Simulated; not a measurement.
Timings for GeNH5OClF: HF and PBE0

GeNH5OClF has 10 atoms, and is taken here as neutral and with spin multiplicity 1. A geometry optimisation at the PBE0/def2-SVP level (117 basis functions) took 26 s, on 4 threads of an Intel Xeon 6975P-C (Granite Rapids). Every run below took under a minute.

Neighbour distances at the start include: Ge–Cl 2.13 Å, Ge–F 1.74 Å, Ge–O 1.77 Å, Ge–H 1.53 Å. No bond of normal length joins GeH2OClF and NH3, which come within 2.18 Å. Geometry optimisation, computed with an electronic-structure code. Settings: def2-SVP (117 functions). PBE0 took 26 s on 4 threads of an Intel Xeon 6975P-C (Granite Rapids). Result: energy −2768.88969 hartree, dipole 3.78 D.

Neighbour distances at the start include: Ge–Cl 2.14 Å, Ge–F 1.72 Å, Ge–O 1.73 Å, Ge–H 1.53 Å. No bond of normal length joins GeH2OClF and NH3, which come within 1.87 Å. Geometry optimisation, run with an electronic-structure code. Settings: def2-SVP (117 functions). HF took 48 s on 2 threads of an Arm Neoverse N1. Result: energy −2766.04417 hartree, dipole 2.80 D.

The PBE0 run was launched with:
    dft run input.yaml --threads 4 --pin off --max-ram 5120MiB --backend cpu --events-out ev --progress --plain --runs-dir out

Times are wall-clock times, each measured once on a shared host, where other jobs can slow it. The times of the program are those of a development build of December 2026. Unless noted, its times include a search for a lower state from other starts. Results belong to these settings; their convergence is not shown here.
